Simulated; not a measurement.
How long does MP2 take for C3H8Si2?

C3H8Si2 (SMILES C=C1C[SiH2][SiH2]1) has 13 atoms, and is taken here as neutral and with spin multiplicity 1. A run at the MP2/def2-TZVPP level (289 basis functions) took 11 s, on 2 threads of an Intel Xeon. Every run below took under five minutes.

Neighbour distances include: Si–Si 2.34 Å, Si–C 1.90 to 1.92 Å, C–C 1.34 to 1.52 Å, Si–H 1.49 to 1.50 Å. Single points, computed with an electronic-structure code. Hardware for each run: 2 threads of an Intel Xeon.

Method   Basis                       Energy (hartree)  Correlation energy (hartree)  Wall time  Notes
MP2      def2-TZVPP (289 functions)  −696.87598        −0.73739                      11 s       13 frozen orbitals
CCSD(T)  def2-SVP (118 functions)    −696.49746        −0.69165                      9.3 s      13 frozen orbitals

No cost ratio is given, since the runs differ in settings.

Another geometry was used too. Neighbour distances include: Si–Si 2.33 Å, Si–C 1.91 to 1.93 Å, C–C 1.32 to 1.52 Å, Si–H 1.47 Å. Single point, run with an electronic-structure code. Settings: pcseg-3 (572 functions). ωB97X-V took 67 s on 4 threads of an Intel Xeon at 2.5 GHz (Skylake/Cascade Lake). Result: energy −698.02654 hartree, HOMO–LUMO gap 10.77 eV.

Neighbour distances include: Si–Si 2.33 Å, Si–C 1.91 to 1.93 Å, C–C 1.32 to 1.52 Å, Si–H 1.47 Å. Single point, computed with an electronic-structure code. Settings: def2-SVP (118 functions); no search from other starts. r²SCAN-D4 took 2.0 s on 2 threads of an Intel Xeon. Result: energy −697.66660 hartree.

The MP2/def2-TZVPP run was launched with:
    dft run input.yaml --threads 2 --pin off --max-ram 4350MiB --events-out events.jsonl --progress --plain --runs-dir runs

Times are wall-clock times, each measured once on a shared host, where other jobs can slow it. The times of the program are those of a development build of December 2026. Unless noted, its times include a search for a lower state from other starts. Results belong to these settings; their convergence is not shown here.
